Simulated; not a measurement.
Timings for Cd5Zn5Se5S5: PBEsol and HSE06

The system is an interface cell of composition Cd5Zn5Se5S5. A run at the HSE06 level (20 atoms, 4×4×1 k mesh) needed 45 s, on one NVIDIA H100 GPU and 4 threads of an AMD EPYC 7R13 (Zen 3). Every run below took under a minute.

Cell: 20 atoms, edges of 3.983, 3.983 and 29.311 Å, angles of 90°. Single point with forces, populations and analysis of states, run with an electronic-structure code. Settings: plane waves to 420 eV with PAW; a 4×4×1 k mesh; no spin polarisation. HSE06 took 45 s on one NVIDIA H100 GPU and 4 threads of an AMD EPYC 7R13 (Zen 3). Result: gap 1.97 eV, largest force 0.061 eV/Å.

Another structure of this composition, at the start: 20 atoms, edges of 3.983, 3.983 and 29.003 Å, angles of 90°. Relaxation of the atoms and part of the cell, run with an electronic-structure code. Further output: populations. Settings: plane waves to 420 eV with PAW; a 6×6×1 k mesh; no spin polarisation. PBEsol took 32 s on one NVIDIA H100 GPU and 4 threads of an AMD EPYC 7R13 (Zen 3). Result: gap 0.86 eV.

The HSE06 run was launched with:
    dft run in.yaml --threads 4 --pin off --max-ram 61750MiB --runs-dir r --events-out ev --progress --plain --backend cuda --devices 0, --max-vram 37GiB

Times are wall-clock times, each measured once on a shared host, where other jobs can slow it. Other jobs may have used the GPU too. The times of the program are those of a development build of December 2026. Gaps lie between the cell's highest filled and lowest empty level on the k mesh. The results hold for the settings shown, and need not be converged.
